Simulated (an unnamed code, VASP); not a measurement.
# TiNF: results and run times by method

The system is a crystal of composition TiNF. A relaxation of cell and atoms at the r²SCAN+rVV10 level (6 atoms, 8×8×4 k mesh) needed 21 min in VASP, with 1 MPI rank on an Intel Xeon.

Starting cell: 6 atoms, space group P4/nmm, edges of 3.035, 3.035 and 5.596 Å, angles of 90°, 8.59 Å³ per atom. Relaxation of cell and atoms, computed with VASP 6.6.1. Settings: plane waves to 660 eV with PAW (F, N, Ti_sv); an 8×8×4 k mesh; no spin polarisation. r²SCAN+rVV10 took 21 min with 1 MPI rank on an Intel Xeon. Result: relaxed volume 8.69 Å³/atom, no gap.

The time of r²SCAN+rVV10 includes a first relaxation with PBE, which took 6.1 min.

Starting cell: 6 atoms, space group P4/nmm, edges of 3.892, 3.892 and 6.239 Å, angles of 90°, 15.75 Å³ per atom. Relaxation of cell and atoms, run with the unnamed code. Settings: plane waves to 420 eV with PAW; a 4×4×4 k mesh; no spin polarisation; PBE. Result: relaxed volume 15.21 Å³/atom, gap 0.62 eV.

Each step of the r²SCAN+rVV10 run was launched with `mpirun -np 1 vasp_std > vasp.out`.

Times are wall-clock times, each measured once on a host shared with other jobs, which makes it rough. Gaps are read on the k mesh, which can miss the band edges. The results hold for the settings shown, and need not be converged.
